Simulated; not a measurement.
# What r²SCAN and CCSD(T) cost for C4H6B2S

C4H6B2S (SMILES BC1=C(S)BC=C1) has 13 atoms, and is taken here as neutral and with spin multiplicity 1. A run at the CCSD(T)/def2-SVP level (132 basis functions) took 71 s, on 2 threads of an AMD EPYC (Zen 3). Every run below took under five minutes.

Neighbour distances include: C–S 1.71 Å, C–C 1.37 to 1.50 Å, B–C 1.52 to 1.64 Å, S–H 1.36 Å. Single points, run with an electronic-structure code. Each run used 2 threads of an AMD EPYC (Zen 3).
- MP2 (def2-TZVPP, 312 functions; 11 frozen orbitals): 48 s; energy −602.86980 hartree, correlation energy −0.98922 hartree
- CCSD(T) (def2-SVP, 132 functions; 11 frozen orbitals): 71 s; energy −602.42586 hartree, correlation energy −0.90467 hartree

No cost ratio is given, since the runs differ in settings.

Another geometry was used too. Neighbour distances include: C–S 1.72 Å, C–C 1.35 to 1.49 Å, B–C 1.52 to 1.60 Å, S–H 1.34 Å. Single point, run with an electronic-structure code. Settings: def2-SVP (132 functions); no search from other starts. r²SCAN-D4 took 7.5 s on 2 threads of an AMD EPYC (Zen 3). Result: energy −603.42080 hartree, HOMO–LUMO gap 1.38 eV.

The CCSD(T)/def2-SVP run was launched with `dft run input.yaml --threads 2 --pin off --max-ram 5220MiB --events-out events.jsonl --progress --plain --runs-dir runs`.

Each time is the wall time of a single run on a host shared with other jobs, which makes it rough. The program was a development build of December 2026, and later builds may differ in speed. Unless noted, its times include a search for a lower state from other starts. The results hold for the settings shown, and need not be converged.
